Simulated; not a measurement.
# Timings for CsK2: PBE and r²SCAN

The system is a crystal of composition CsK2. A relaxation of cell and atoms at the r²SCAN level (12 atoms, 4×4×3 k mesh) took 89 s, on 4 threads of an Intel Xeon 6975P-C (Granite Rapids).

Starting cell: 12 atoms, space group P6_3/mmc, edges of 9.065, 9.065 and 14.755 Å, angles of 90°, 90° and 120°, 87.50 Å³ per atom. Relaxations of cell and atoms, run with an electronic-structure code. Settings: no spin polarisation.
- PBE-D3(BJ) (plane waves to 420 eV with PAW; 6×6×4 mesh): 7.2 min on 1 thread of an Intel Xeon at 2.7 GHz; relaxed volume 82.65 Å³/atom, no gap
- r²SCAN (plane waves to 500 eV with PAW (an earlier set); 4×4×3 mesh): 89 s on 4 threads of an Intel Xeon 6975P-C (Granite Rapids); relaxed volume 92.36 Å³/atom, no gap

No cost ratio is given, since the runs differ in hardware and settings.

The r²SCAN run was launched with `dft run input.yaml --threads 4 --pin off --max-ram 10240MiB --backend cpu --events-out ev --progress --plain --runs-dir out`.

Times are wall-clock times, each measured once on a shared host, where other jobs can slow it. The program was a development build of December 2026, and later builds may differ in speed. Results belong to these settings; their convergence is not shown here.
